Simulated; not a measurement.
# SiPNH5 at 2 levels of theory: results, times and hardware

SiPNH5 (SMILES [NH][SiH2]P) has 8 atoms, and is taken here as neutral and with spin multiplicity 2. A run at the r²SCAN-D4/def2-SVP level (75 basis functions) needed 6.6 s, on 1 thread of an Intel Xeon at 2.5 GHz (Skylake/Cascade Lake). Every run below took under ten seconds.

Neighbour distances include: Si–P 2.37 Å, Si–N 1.64 Å, P–H 1.38 Å, Si–H 1.46 to 1.47 Å. Single points, run with an electronic-structure code. Settings: unrestricted. Each one ran with 1 thread of an Intel Xeon at 2.5 GHz (Skylake/Cascade Lake).
- r²SCAN-D4 (def2-SVP, 75 functions; no search from other starts): 6.6 s; energy −688.21446 hartree
- HF (STO-3G, 28 functions): 1.2 s; energy −679.09807 hartree

No cost ratio is given, since the runs differ in settings.

The r²SCAN-D4/def2-SVP run was launched with `dft run input.yaml --threads 1 --pin off --max-ram 2610MiB --events-out events.jsonl --progress --plain --runs-dir runs`.

Times are wall-clock times, each measured once on a shared host, where other jobs can slow it. The times of the program are those of a development build of December 2026. Unless noted, its times include a search for a lower state from other starts. Results belong to these settings; their convergence is not shown here.
